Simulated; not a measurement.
# Timings for C4H10Cl3NTi: PBE, PBE0 and more

C4H10Cl3NTi has 19 atoms, and is taken here with a charge of +1 and with spin multiplicity 2. A run at the PBE0-D4/def2-TZVP level (371 basis functions) needed 23 s, on 4 threads of an Intel Xeon 6975P-C (Granite Rapids).

Neighbour distances include: Ti–Cl 2.20 to 2.21 Å, Ti–N 1.84 Å, Ti–C 2.87 Å, C–N 1.46 to 1.47 Å. Single points, computed with an electronic-structure code. Settings: def2-TZVP (371 functions); unrestricted; no search from other starts. Each one ran with 4 threads of an Intel Xeon 6975P-C (Granite Rapids).
- PBE-D4 (started from an earlier run): 8.0 s; energy −2442.27644 hartree
- LC-ωPBE (started from an earlier run): 12 s; energy −2442.58118 hartree
- PBE0-D4: 23 s; energy −2442.40401 hartree

No ratio to PBE-D4 is drawn for LC-ωPBE or PBE0-D4, because of different settings or a start from an earlier run.

The starting geometry is the same as above. Geometry optimisation, run with an electronic-structure code. Settings: def2-SVP (205 functions); unrestricted; no search from other starts. r²SCAN-D4 took 60 s on 4 threads of an Intel Xeon 6975P-C (Granite Rapids). Result: energy −2442.29170 hartree.

The PBE0-D4/def2-TZVP run was launched with `dft run in.yaml --threads 4 --pin off --events-out ev --progress --plain --max-ram 6963MiB`.

Times are wall-clock times, each measured once on a host shared with other jobs, which makes it rough. The program was a development build of December 2026, and later builds may differ in speed. Results belong to these settings; their convergence is not shown here.
